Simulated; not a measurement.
CoH8O4F2: results and run times by method

CoH8O4F2 has 15 atoms, and is taken here as neutral and with spin multiplicity 4, which need not be its ground state. A run at the RPA@PBE/def2-TZVP level (279 basis functions) took 24 s, on 4 threads of an Arm Neoverse V2, building on an earlier run.

Neighbour distances: Co–F 2.17 Å, Co–O 2.09 to 2.11 Å, O–H 0.98 to 1.02 Å. Single points, computed with an electronic-structure code. Settings: def2-TZVP (279 functions); unrestricted; no search from other starts; started from an earlier run. Each run used 4 threads of an Arm Neoverse V2.

Method     Energy (hartree)  Correlation energy (hartree)  Dipole (D)  Wall time  Notes
PBE-D4     −1887.80904       –                             2.06        10 s       also forces
r²SCAN-D4  −1888.31841       –                             –           24 s
HF         −1884.74958       –                             –           32 s
BHLYP-D4   −1888.29271       –                             –           79 s
PBE0-D4    −1887.81286       –                             –           63 s
PBE-QIDH   −1887.56470       –                             –           35 s       11 frozen orbitals
MP2        −1886.78886       −2.03927                      –           23 s       11 frozen orbitals
RPA@PBE    −1887.64118       −3.08462                      –           24 s       11 frozen orbitals

No ratio to PBE-D4 is drawn for the higher levels, since the runs differ in settings.

The RPA@PBE run was launched with:
    dft run in.yaml --threads 4 --pin off --events-out ev --progress --plain --max-ram 4787MiB

Times are wall-clock times, each measured once on a host shared with other jobs, which makes it rough. The program was a development build of December 2026, and later builds may differ in speed. Results belong to these settings; their convergence is not shown here.
